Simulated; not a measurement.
# MnRu at 2 levels of theory: results, times and hardware

The system is a crystal of composition MnRu. A run at the r²SCAN level (2 atoms, 16×16×16 k mesh) finished in 96 s, on 1 thread of an Intel Xeon at 2.5 GHz (Skylake/Cascade Lake). Every run below took under five minutes.

Cell: 2 atoms, space group Pm-3m, edges of 2.991 Å, angles of 90°, 13.38 Å³ per atom. Single points with forces, stress and populations, computed with an electronic-structure code. Settings: a 16×16×16 k mesh; spin-polarised. Each one ran with 1 thread of an Intel Xeon at 2.5 GHz (Skylake/Cascade Lake).

| Method | Basis | Gap (eV) | Pressure (GPa) | Net moment (μB) | Wall time | Notes |
| --- | --- | --- | --- | --- | --- | --- |
| PBE | PAW, 420 eV | none | 0.0 | 3.08 | 1.8 min | also bands on a path, DOS, Bader charges and fields on a grid |
| r²SCAN | PAW, 500 eV | none | 0.5 | 3.14 | 96 s |  |

No cost ratio is given, since the runs differ in settings.

The r²SCAN run was launched with `dft run input.yaml --threads 1 --pin off --max-ram 2560MiB --backend cpu --events-out ev --progress --plain --runs-dir out`.

Times are wall-clock times, each measured once on a host shared with other jobs, which makes it rough. The program was a development build of December 2026, and later builds may differ in speed. With spin, its times can include a search for a lower state. Some runs may not have reached the lowest state. The results hold for the settings shown, and need not be converged.
